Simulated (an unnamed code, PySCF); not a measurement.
# How long does CCSD(T) take for C5H7ClO?

C5H7ClO (SMILES CC1CC=C(Cl)O1) has 14 atoms, and is taken here as neutral and with spin multiplicity 1. A run at the CCSD(T)/def2-SVP level (137 basis functions) needed 26 s in the unnamed code, on 4 threads of an Arm Neoverse V1.

Neighbour distances: C–Cl 1.71 Å, C–O 1.35 to 1.46 Å, C–C 1.34 to 1.55 Å, C–H 1.09 to 1.11 Å. Single points, run with the unnamed code. Each run used 4 threads of an Arm Neoverse V1.
- MP2 (def2-TZVPP, 326 functions; 11 frozen orbitals): 12 s; energy −729.10802 hartree, correlation energy −1.24786 hartree
- CCSD(T) (def2-SVP, 137 functions; 11 frozen orbitals): 26 s; energy −728.48838 hartree, correlation energy −1.09202 hartree

No ratio is drawn from the two times, since the runs differ in settings.

Another geometry was used too. Neighbour distances: C–Cl 1.70 Å, C–O 1.36 to 1.44 Å, C–C 1.33 to 1.55 Å, C–H 1.07 to 1.10 Å. TDDFT calculation with polarisability, computed with PySCF 2.14.0 (with in-house routines). Settings: def2-SVPD (206 functions); density fitting; PBE0 (6 singlets and 2 triplets). Result: lowest singlet excitation 5.82 eV, HOMO–LUMO gap 6.83 eV.

Another geometry was used too. Neighbour distances: C–Cl 1.70 Å, C–O 1.35 to 1.44 Å, C–C 1.33 to 1.55 Å, C–H 1.07 to 1.10 Å. Single point, computed with the unnamed code. Settings: def2-SVP (137 functions); no search from other starts. r²SCAN-D4 took 2.1 s on 4 threads of an Arm Neoverse V1. Result: energy −729.61460 hartree.

The CCSD(T)/def2-SVP run was launched with `dft run input.yaml --threads 4 --pin off --max-ram 7830MiB --events-out events.jsonl --progress --plain --runs-dir runs`.

Each time is the wall time of a single run on a shared host, where other jobs can slow it. The unnamed code was a development build of December 2026, and later builds may differ in speed. Unless noted, its times include a search for a lower state from other starts. Results belong to these settings; their convergence is not shown here.
